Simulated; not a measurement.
# How long does HSE06 take for La36CO54?

The system is a supercell of composition La36CO54 with a charge of −1 per cell. A run at the HSE06 level (91 atoms, 1×1×1 k mesh) took 15 min, on 8 threads of an AMD EPYC 7R13 (Zen 3), building on an earlier run.

Cell: 91 atoms, edges of 11.822, 11.822 and 12.376 Å, angles of 90°, 90° and 120°, 16.46 Å³ per atom. Single points with forces, run with an electronic-structure code. Settings: spin-polarised; total moment held. Hardware for each run: 8 threads of an AMD EPYC 7R13 (Zen 3).
- PBE (plane waves to 420 eV with PAW (an earlier set); 2×2×2 shifted mesh; started from an earlier run; also populations, field gradients and analysis of states): 4.9 min; gap 0.61 eV, largest force 0.027 eV/Å, net moment 1.00 μB
- r²SCAN (plane waves to 500 eV with PAW (an earlier set); 1×1×1 mesh): 55 s; gap 1.05 eV, largest force 0.127 eV/Å, net moment 1.00 μB
- HSE06 (plane waves to 420 eV with PAW (an earlier set); 1×1×1 mesh; started from an earlier run; also populations, field gradients and analysis of states): 15 min; gap 1.75 eV, largest force 0.354 eV/Å, net moment 1.00 μB

No ratio to PBE is drawn for r²SCAN or HSE06, since the runs differ in settings.

The HSE06 run was launched with `dft run input.yaml --threads 8 --pin off --max-ram 19783MiB --backend cpu --events-out ev --progress --plain --runs-dir out`.

Each time is the wall time of a single run on a host shared with other jobs, which makes it rough. The times of the program are those of a development build of December 2026. With spin, its times can include a search for a lower state. Gaps lie between the cell's highest filled and lowest empty level on the k mesh. Results belong to these settings; their convergence is not shown here.
